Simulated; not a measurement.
# CH4B2Te: results and run times by method

CH4B2Te has 8 atoms, and is taken here as neutral and with spin multiplicity 1. A run at the CCSD(T)/def2-TZVPP level (199 basis functions) took 1.8 min, on 2 threads of an Arm Neoverse V2. Every run below took under five minutes.

Neighbour distances include: C–Te 2.21 Å, B–Te 2.17 to 2.40 Å, B–C 1.56 Å, B–B 1.64 Å. Single points, run with an electronic-structure code. Settings: core potential. Each one ran with 2 threads of an Arm Neoverse V2.

| Method | Basis | Energy (hartree) | Correlation energy (hartree) | HOMO–LUMO gap (eV) | Dipole (D) | Wall time | Notes |
| --- | --- | --- | --- | --- | --- | --- | --- |
| LDA | def2-TZVPP (199 functions) | −356.90078 | – | 3.16 | – | 1.3 s |  |
| BLYP-D4 | def2-TZVPP (199 functions) | −358.14882 | – | 3.22 | – | 2.5 s |  |
| B97M-V | def2-TZVPP (199 functions) | −358.25466 | – | 3.64 | – | 11 s |  |
| r²SCAN-D4 | def2-TZVPP (199 functions) | −358.28480 | – | 3.66 | 1.22 | 5.5 s | also forces |
| BHLYP-D4 | def2-TZVPP (199 functions) | −358.13381 | – | 6.75 | – | 4.1 s |  |
| HSE06-D4 | def2-TZVPP (199 functions) | −358.12511 | – | 4.28 | – | 3.1 s |  |
| PBE0-D4 | def2-TZVPP (199 functions) | −358.13330 | – | 5.04 | – | 3.0 s |  |
| PBE-QIDH | def2-TZVPP (199 functions) | −357.94878 | – | – | – | 6.5 s | 7 frozen orbitals |
| MP2 | def2-QZVPP (373 functions) | −357.58650 | −1.02202 | – | – | 19 s | 7 frozen orbitals |
| RPA@PBE | def2-TZVPP (199 functions) | −357.75647 | −1.24001 | – | – | 6.5 s | 7 frozen orbitals |
| CCSD(T) | def2-TZVPP (199 functions) | −357.42993 | −0.87122 | – | – | 1.8 min | 7 frozen orbitals |

On like hardware and at like settings, PBE-QIDH/def2-TZVPP took about 5.0 times as long as LDA/def2-TZVPP, RPA@PBE/def2-TZVPP about 5.0 times and CCSD(T)/def2-TZVPP about 81 times. No ratio to LDA/def2-TZVPP is drawn for r²SCAN-D4/def2-TZVPP or MP2/def2-QZVPP, since the runs differ in settings.

The CCSD(T)/def2-TZVPP run was launched with `dft run in.yaml --threads 2 --pin off --events-out ev --progress --plain --max-ram 4352MiB`.

Each time is the wall time of a single run on a host shared with other jobs, which makes it rough. The times of the program are those of a development build of December 2026. Unless noted, its times include a search for a lower state from other starts. Results belong to these settings; their convergence is not shown here.
